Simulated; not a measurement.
# Si2H3SO at 2 levels of theory: results, times and hardware

Si2H3SO (SMILES O=[SiH]S[SiH2]) has 7 atoms, and is taken here as neutral and with spin multiplicity 2. A run at the r²SCAN-D4/def2-SVP level (83 basis functions) finished in 2.9 s, on 2 threads of an Arm Neoverse V1. Every run below took under ten seconds.

Neighbour distances: Si–S 2.13 to 2.16 Å, Si–O 1.51 Å, Si–H 1.44 to 1.45 Å. Single points, run with an electronic-structure code. Settings: unrestricted. Each one ran with 2 threads of an Arm Neoverse V1.

| Method | Basis | Energy (hartree) | Wall time | Notes |
| --- | --- | --- | --- | --- |
| r²SCAN-D4 | def2-SVP (83 functions) | −1053.72323 | 2.9 s | no search from other starts |
| HF | STO-3G (35 functions) | −1039.89771 | 0.52 s |  |

No cost ratio is given, since the runs differ in settings. ⟨S²⟩ of the unrestricted determinant reaches 1.20, against 0.75 for a pure spin state.

The r²SCAN-D4/def2-SVP run was launched with `dft run input.yaml --threads 2 --pin off --max-ram 4350MiB --events-out events.jsonl --progress --plain --runs-dir runs`.

Each time is the wall time of a single run on a host shared with other jobs, which makes it rough. The program was a development build of December 2026, and later builds may differ in speed. Unless noted, its times include a search for a lower state from other starts. The results hold for the settings shown, and need not be converged.
